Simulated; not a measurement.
Timings for Ga16CAs16: PBE, HSE06 and more

The system is a supercell of composition Ga16CAs16 with a charge of +1 per cell. A run at the HSE06 level (33 atoms, 1×1×1 shifted k mesh) needed 7.8 min, on 8 threads of an Arm Neoverse V2, building on an earlier run. Every run below took under ten minutes.

Cell: 33 atoms, edges of 9.812 Å, angles of 109.5°, 22.04 Å³ per atom. Single points with forces, run with an electronic-structure code. Settings: a 1×1×1 shifted k mesh; spin-polarised; total moment held. Each one ran with 8 threads of an Arm Neoverse V2.

Method  Basis                         Gap (eV)  Largest force (eV/Å)  Net moment (μB)  Wall time  Notes
PBE     PAW (an earlier set), 550 eV  0.33      0.014                 1.00             28 s
r²SCAN  PAW (an earlier set), 500 eV  0.48      0.250                 1.00             34 s
HSE06   PAW (an earlier set), 420 eV  –         0.457                 –                7.8 min    started from an earlier run; also populations, field gradients and analysis of states

No ratio to PBE is drawn for r²SCAN or HSE06, since the runs differ in settings. At one k point in this cell, the results of HSE06 may be off.

The HSE06 run was launched with:
    dft run input.yaml --threads 8 --pin off --max-ram 19783MiB --backend cpu --events-out ev --progress --plain --runs-dir out

Times are wall-clock times, each measured once on a host shared with other jobs, which makes it rough. The times of the program are those of a development build of December 2026. With spin, its times can include a search for a lower state. Gaps lie between the cell's highest filled and lowest empty level on the k mesh. The 1×1×1 mesh is coarse, and a denser one would cost more. Results belong to these settings; their convergence is not shown here.
